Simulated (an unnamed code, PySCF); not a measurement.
# What CCSD(T) cost for ZrI3F

ZrI3F (SMILES [F][Zr]([I])([I])[I]) has 5 atoms, and is taken here as neutral and with spin multiplicity 1. A run at the CCSD(T)/def2-SVP level (123 basis functions) finished in 29 s in the unnamed code, on 4 threads of an Arm Neoverse V2.

Neighbour distances: Zr–I 2.69 Å, Zr–F 1.87 Å. Single points, run with the unnamed code. Settings: core potential. Each run used 4 threads of an Arm Neoverse V2.

| Method | Basis | Energy (hartree) | Correlation energy (hartree) | HOMO–LUMO gap (eV) | Dipole (D) | Wall time | Notes |
| --- | --- | --- | --- | --- | --- | --- | --- |
| LDA | def2-TZVPP (237 functions) | −1038.40140 | – | 3.32 | – | 1.6 s |  |
| BLYP-D4 | def2-TZVPP (237 functions) | −1040.19411 | – | 3.31 | – | 3.0 s |  |
| B97M-V | def2-TZVPP (237 functions) | −1040.30406 | – | 3.79 | – | 11 s |  |
| r²SCAN-D4 | def2-TZVPP (237 functions) | −1040.71707 | – | 3.74 | 0.36 | 6.5 s | also forces |
| HSE06-D4 | def2-TZVPP (237 functions) | −1040.30667 | – | 4.34 | – | 4.7 s |  |
| PBE0-D4 | def2-TZVPP (237 functions) | −1040.31601 | – | 5.08 | – | 4.4 s |  |
| r²SCAN0-D4 | def2-TZVPP (237 functions) | −1040.58526 | – | 5.34 | – | 8.0 s |  |
| B2PLYP | def2-TZVPP (237 functions) | −1039.74428 | – | – | – | 9.0 s | 13 frozen orbitals |
| MP2 | def2-TZVPP (237 functions) | −1038.40175 | −2.09103 | – | – | 5.5 s | 13 frozen orbitals |
| RPA@PBE | def2-TZVPP (237 functions) | −1038.93973 | −2.70901 | – | – | 9.0 s | 13 frozen orbitals |
| CCSD(T) | def2-SVP (123 functions) | −1036.96538 | −0.82659 | – | – | 29 s | 13 frozen orbitals |

With matching settings and hardware, B2PLYP/def2-TZVPP took about 5.6 times as long as LDA/def2-TZVPP, MP2/def2-TZVPP about 3.4 times and RPA@PBE/def2-TZVPP about 5.6 times. No ratio to LDA/def2-TZVPP is drawn for r²SCAN-D4/def2-TZVPP or CCSD(T)/def2-SVP, since the runs differ in settings.

Another geometry was used too. Neighbour distances: Zr–I 2.68 Å, Zr–F 1.87 Å. Single points, run with PySCF 2.14.0. Settings: density fitting; core potential. Each run used 2 threads of an Arm Neoverse V2.

| Method | Basis | Energy (hartree) | Correlation energy (hartree) | HOMO–LUMO gap (eV) | Dipole (D) | Notes |
| --- | --- | --- | --- | --- | --- | --- |
| PBE-D4 | def2-TZVPP (237 functions) | −1040.27054 | – | 3.36 | 0.40 |  |
| r²SCAN-D4 | def2-TZVPP (237 functions) | −1040.71712 | – | 3.74 | 0.36 |  |
| B3LYP-D4 | def2-TZVPP (237 functions) | −1040.68827 | – | 4.68 | 0.45 |  |
| B2PLYP | def2-TZVPP (237 functions) | −1039.74430 | – | – | – | 13 frozen orbitals |
| MP2 | def2-TZVPP (237 functions) | −1038.40163 | −2.09099 | – | – | 13 frozen orbitals |
| CCSD(T) | def2-SVP (123 functions) | −1036.96537 | −0.82672 | – | – | 13 frozen orbitals |

The CCSD(T)/def2-SVP (unnamed code) run was launched with `dft run in.yaml --threads 4 --pin off --events-out ev --progress --plain --max-ram 11315MiB`.

Each time is the wall time of a single run on a shared host, where other jobs can slow it. The unnamed code was a development build of December 2026, and later builds may differ in speed. Unless noted, its times include a search for a lower state from other starts. The results hold for the settings shown, and need not be converged.
